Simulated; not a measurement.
# CdSiH3OCl at 2 levels of theory: results, times and hardware

CdSiH3OCl has 7 atoms, and is taken here as neutral and with spin multiplicity 3, which need not be its ground state. A run at the r²SCAN-D4/def2-SVP level (96 basis functions) took 4.5 s, on 2 threads of an Arm Neoverse V2. Every run below took under ten seconds.

Neighbour distances: Cd–Cl 2.46 Å, Cd–Si 2.62 Å, Si–O 1.64 Å, O–H 0.96 Å. No bond of normal length joins CdSiHOCl, H and H, which come within 0.85 Å. Single points, computed with an electronic-structure code. Settings: unrestricted. Each run used 2 threads of an Arm Neoverse V2.

| Method | Basis | Energy (hartree) | Wall time | Notes |
| --- | --- | --- | --- | --- |
| r²SCAN-D4 | def2-SVP (96 functions) | −994.06935 | 4.5 s | no search from other starts; core potential |
| HF | STO-3G (53 functions) | −6227.28814 | 2.3 s |  |

No ratio is drawn from the two times, since the runs differ in settings.

The r²SCAN-D4/def2-SVP run was launched with `dft run input.yaml --threads 2 --pin off --max-ram 5220MiB --events-out events.jsonl --progress --plain --runs-dir runs`.

Each time is the wall time of a single run on a host shared with other jobs, which makes it rough. The program was a development build of December 2026, and later builds may differ in speed. Unless noted, its times include a search for a lower state from other starts. Results belong to these settings; their convergence is not shown here.
